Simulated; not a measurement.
# C4H5FN2: results and run times by method

C4H5FN2 (SMILES Cn1cncc1F) has 12 atoms, and is taken here as neutral and with spin multiplicity 1. A run at the r²SCAN-D4/def2-SVP level (123 basis functions) finished in 2.6 s, on 2 threads of an Arm Neoverse V1.

Neighbour distances: C–F 1.34 Å, C–N 1.30 to 1.44 Å, C–C 1.36 Å, C–H 1.07 to 1.09 Å. Single points, computed with an electronic-structure code. Each run used 2 threads of an Arm Neoverse V1.

| Method | Basis | Energy (hartree) | HOMO–LUMO gap (eV) | Wall time | Notes |
| --- | --- | --- | --- | --- | --- |
| r²SCAN-D4 | def2-SVP (123 functions) | −364.29554 | 5.64 | 2.6 s | no search from other starts |
| HF | STO-3G (40 functions) | −358.02100 | – | 0.22 s |  |

No cost ratio is given, since the runs differ in settings.

The r²SCAN-D4/def2-SVP run was launched with `dft run input.yaml --threads 2 --pin off --max-ram 5220MiB --events-out events.jsonl --progress --plain --runs-dir runs`.

Times are wall-clock times, each measured once on a shared host, where other jobs can slow it. The times of the program are those of a development build of December 2026. Unless noted, its times include a search for a lower state from other starts. The results hold for the settings shown, and need not be converged.
